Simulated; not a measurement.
# ZnF2 at 2 levels of theory: results, times and hardware

The system is a crystal of composition ZnF2. A relaxation of cell and atoms at the r²SCAN+rVV10 level (3 atoms, 8×8×8 k mesh) finished in 2.4 min, on 2 threads of an Intel Xeon at 2.5 GHz (Skylake/Cascade Lake). Every run below took under five minutes.

Starting cell: 3 atoms, space group R-3m, edges of 4.803 Å, angles of 38.1°, 12.60 Å³ per atom. Relaxation of cell and atoms, computed with an electronic-structure code. Further output: fields on a grid. Settings: plane waves to 500 eV with PAW; an 8×8×8 k mesh; no spin polarisation. r²SCAN+rVV10 took 2.4 min on 2 threads of an Intel Xeon at 2.5 GHz (Skylake/Cascade Lake). Result: relaxed volume 11.33 Å³/atom, gap 4.61 eV.

Starting cell: 3 atoms, space group R-3m, edges of 4.849 Å, angles of 36°, 11.76 Å³ per atom. Relaxation of cell and atoms, computed with an electronic-structure code. Settings: plane waves to 420 eV with PAW; a 6×6×6 k mesh; no spin polarisation. PBE took 12 s on 1 thread of an Arm Neoverse V1. Result: relaxed volume 13.48 Å³/atom, gap 4.05 eV.

The r²SCAN+rVV10 run was launched with `dft run input.yaml --threads 2 --pin off --max-ram 2211MiB --backend cpu --events-out ev --progress --plain --runs-dir out`.

Each time is the wall time of a single run on a host shared with other jobs, which makes it rough. The program was a development build of December 2026, and later builds may differ in speed. Gaps are read on the k mesh, which can miss the band edges. The results hold for the settings shown, and need not be converged.
